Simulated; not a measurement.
# What PBE and PBE0 cost for C2HCl3Si

C2HCl3Si has 7 atoms, and is taken here as neutral and with spin multiplicity 3, which need not be its ground state. A run at the PBE0-D4/def2-TZVP level (216 basis functions) finished in 86 s, on 4 threads of an Intel Xeon at 2.5 GHz. Every run below took under five minutes.

Neighbour distances: Si–Cl 2.05 Å, Si–C 1.81 Å, C–C 1.22 Å, C–H 1.08 Å. Single points, run with an electronic-structure code. Settings: def2-TZVP (216 functions); unrestricted; no search from other starts. Hardware for each run: 4 threads of an Intel Xeon at 2.5 GHz.
- PBE-D4 (started from an earlier run): 25 s; energy −1746.10917 hartree
- r²SCAN-D4 (started from an earlier run): 78 s; energy −1746.76021 hartree
- PBE0-D4: 86 s; energy −1746.25137 hartree

No ratio to PBE-D4 is drawn for r²SCAN-D4 or PBE0-D4, because of different settings or a start from an earlier run.

The PBE0-D4 run was launched with `dft run in.yaml --threads 4 --pin off --events-out ev --progress --plain --max-ram 4787MiB`.

Times are wall-clock times, each measured once on a host shared with other jobs, which makes it rough. The times of the program are those of a development build of December 2026. Results belong to these settings; their convergence is not shown here.
